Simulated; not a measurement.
How long does r²SCAN take for NiCu?

The system is a crystal of composition NiCu. A run at the r²SCAN level (2 atoms, 22×22×16 k mesh) needed 5.0 min, on 1 thread of an Intel Xeon at 2.7 GHz. Every run below took under ten minutes.

Cell: 2 atoms, space group P4/mmm, edges of 2.506, 2.506 and 3.609 Å, angles of 90°, 11.34 Å³ per atom. Single points with forces, stress, bands on a path, DOS, Bader charges and populations, computed with an electronic-structure code. Settings: a 22×22×16 k mesh. Each run used 1 thread of an Intel Xeon at 2.7 GHz.

Method  Basis        Gap (eV)  Pressure (GPa)  Net moment (μB)  Wall time  Notes
PBE     PAW, 420 eV  none      0.0             –                59 s       no spin polarisation; started from an earlier run; also fields on a grid
PBEsol  PAW, 420 eV  none      −9.0            –                55 s       no spin polarisation; also fields on a grid
r²SCAN  PAW, 500 eV  none      −6.9            0.39             5.0 min    spin-polarised

No ratio to PBE is drawn for r²SCAN, since the runs differ in settings.

The r²SCAN run was launched with:
    dft run input.yaml --threads 1 --pin off --max-ram 2560MiB --backend cpu --events-out ev --progress --plain --runs-dir out

Times are wall-clock times, each measured once on a shared host, where other jobs can slow it. The times of the program are those of a development build of December 2026. With spin, its times can include a search for a lower state. Some runs may not have reached the lowest state. The results hold for the settings shown, and need not be converged.
